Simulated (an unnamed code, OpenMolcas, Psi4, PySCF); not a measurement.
# How long does CCSD(T) take for SnH2F?

SnH2F (SMILES [F][SnH2]) has 4 atoms, and is taken here as neutral and with spin multiplicity 2. A run at the CCSD(T)/def2-TZVPP level (109 basis functions) needed 2.5 min in the unnamed code, on 1 thread of an Arm Neoverse V1.

Neighbour distances: Sn–F 1.93 Å, Sn–H 1.73 Å. Single points, computed with the unnamed code. Settings: unrestricted.

| Method | Basis | Energy (hartree) | Correlation energy (hartree) | Wall time | Hardware | Notes |
| --- | --- | --- | --- | --- | --- | --- |
| PBE | STO-3G (34 functions) | −6064.15339 | – | 2.4 s | 1 thread, Arm Neoverse V2 |  |
| SVWN5 | STO-3G (34 functions) | −6058.44088 | – | 1.5 s | 1 thread, Arm Neoverse V2 |  |
| r²SCAN | STO-3G (34 functions) | −6065.02651 | – | 6.9 s | 1 thread, Arm Neoverse V2 |  |
| HF | STO-3G (34 functions) | −6062.45067 | – | 0.58 s | 1 thread, Arm Neoverse V2 |  |
| B3LYP | STO-3G (34 functions) | −6064.85600 | – | 2.5 s | 1 thread, Arm Neoverse V2 |  |
| HSE06 | STO-3G (34 functions) | −6064.51978 | – | 3.3 s | 1 thread, Arm Neoverse V2 |  |
| ωB97M-V | STO-3G (34 functions) | −6064.96871 | – | 28 s | 1 thread, Arm Neoverse V2 |  |
| B2PLYP | STO-3G (34 functions) | −6064.27253 | – | 2.9 s | 1 thread, Arm Neoverse V2 | 19 frozen orbitals |
| MP2 | STO-3G (34 functions) | −6062.49714 | −0.04647 | 0.60 s | 1 thread, Arm Neoverse V2 | 19 frozen orbitals |
| RPA@PBE | STO-3G (34 functions) | −6062.56151 | −0.14793 | 2.6 s | 1 thread, Arm Neoverse V2 | 19 frozen orbitals |
| CCSD(T) | STO-3G (34 functions) | −6062.52031 | −0.06964 | 0.82 s | 1 thread, Arm Neoverse V2 | 19 frozen orbitals |
| CCSD(T) | def2-TZVPP (109 functions) | −314.57572 | −0.58422 | 2.5 min | 1 thread, Arm Neoverse V1 | 5 frozen orbitals; core potential |
| CCSDT | STO-3G (34 functions) | −6062.52121 | −0.07054 | 1.4 s | 1 thread, Arm Neoverse V2 | 19 frozen orbitals |
| CCSDT(Q) | STO-3G (34 functions) | −6062.52139 | −0.07072 | 1.9 s | 1 thread, Arm Neoverse V2 | 19 frozen orbitals |
| full CI | STO-3G (34 functions) | −6062.52129 | – | 3.9 s | 1 thread, Arm Neoverse V2 | 19 frozen orbitals |

No ratio to PBE/STO-3G is drawn for the higher levels, because of different hardware or settings or searches for a lower state. CCSDT(Q)/STO-3G lies 1.08 millihartree below CCSD(T)/STO-3G.

The geometry is the same as above. Single points, run with Psi4 1.11. Settings: def2-TZVPP (109 functions); unrestricted; core potential.

| Method | Energy (hartree) | Correlation energy (hartree) | Dipole (D) | Notes |
| --- | --- | --- | --- | --- |
| PBE | −315.27150 | – | 2.48 |  |
| r²SCAN | −315.41296 | – | 2.60 |  |
| HF | −313.99150 | – | 3.08 |  |
| ωB97M-V | −315.29142 | – | 2.74 |  |
| B2PLYP | −315.10741 | – | – | 5 frozen orbitals |
| MP2 | −314.55431 | −0.56280 | – | 5 frozen orbitals |
| MP3 | −314.54905 | −0.55754 | – | 5 frozen orbitals |

The geometry is the same as above. Single points, computed with OpenMolcas 26.06. Settings: def2-TZVPP (109 functions); unrestricted; core potential. Hardware for each run: 1 thread of an Arm Neoverse V2.

| Method | Energy (hartree) | Dipole (D) | Notes |
| --- | --- | --- | --- |
| PBE | −315.27150 | 2.48 | also forces |
| r²SCAN | −315.41275 | 2.60 |  |
| HF | −313.99150 | 3.08 | also forces |
| B3LYP | −315.45051 | 2.70 | also forces |

Neighbour distances: Sn–F 1.93 Å, Sn–H 1.73 Å. Single points, run with PySCF 2.14.0. Settings: def2-SVP (50 functions); unrestricted; core potential. Hardware for each run: 1 thread of an Arm Neoverse V2.

| Method | Energy (hartree) | Correlation energy (hartree) | Dipole (D) | Notes |
| --- | --- | --- | --- | --- |
| PBE | −315.12723 | – | 2.32 |  |
| r²SCAN | −315.26789 | – | 2.54 |  |
| ωB97M-V | −315.14489 | – | 2.69 |  |
| B2PLYP | −314.87730 | – | – | 5 frozen orbitals |
| CCSD(T) | −314.16022 | −0.31197 | – | 5 frozen orbitals |

No ratio to PBE is drawn for the higher levels, since the runs differ in settings.

The CCSD(T)/def2-TZVPP run was launched with `dft run input.yaml --threads 1 --pin off --max-ram 3480MiB --events-out events.jsonl --progress --plain --runs-dir runs`.

Times are wall-clock times, each measured once on a host shared with other jobs, which makes it rough. The unnamed code was a development build of December 2026, and later builds may differ in speed. Unless noted, its times include a search for a lower state from other starts. Results belong to these settings; their convergence is not shown here.
